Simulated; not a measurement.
Si5H4: results and run times by method

Si5H4 has 9 atoms, and is taken here as neutral and with spin multiplicity 1. A run at the CCSD(T)/def2-TZVPP level (266 basis functions) needed 8.1 min, on 4 threads of an Arm Neoverse V2, building on an earlier run.

Neighbour distances: Si–Si 2.29 to 2.60 Å, Si–H 1.51 to 1.55 Å. Single points, run with an electronic-structure code. Settings: no search from other starts. Hardware for each run: 4 threads of an Arm Neoverse V2.

Method     Basis                       Energy (hartree)  Correlation energy (hartree)  HOMO–LUMO gap (eV)  Wall time  Notes
PBE-D4     def2-TZVP (209 functions)   −1449.10946       –                             1.48                2.4 s      started from an earlier run
r²SCAN-D4  def2-TZVP (209 functions)   −1449.69369       –                             1.62                5.5 s      started from an earlier run
HF         6-31G (73 functions)        −1446.60748       –                             6.87                0.40 s
LC-ωPBE    def2-TZVP (209 functions)   −1449.30731       –                             6.61                3.3 s      started from an earlier run
PBE0-D4    def2-TZVP (209 functions)   −1449.22963       –                             2.83                4.4 s      started from an earlier run
ωB97M-V    def2-TZVP (209 functions)   −1449.70257       –                             6.24                13 s       started from an earlier run
MP2        def2-TZVP (209 functions)   −1447.45604       −0.56293                      –                   3.5 s      25 frozen orbitals; started from an earlier run
RPA@PBE    def2-TZVP (209 functions)   −1447.84666       −1.02955                      –                   4.8 s      25 frozen orbitals; started from an earlier run
CCSD(T)    def2-TZVPP (266 functions)  −1447.57280       −0.67884                      –                   8.1 min    25 frozen orbitals; started from an earlier run

No ratio to PBE-D4/def2-TZVP is drawn for the higher levels, because of different settings or a start from an earlier run.

The CCSD(T)/def2-TZVPP run was launched with:
    dft run in.yaml --threads 4 --pin off --events-out ev --progress --plain --max-ram 4787MiB

Times are wall-clock times, each measured once on a host shared with other jobs, which makes it rough. The times of the program are those of a development build of December 2026. Results belong to these settings; their convergence is not shown here.
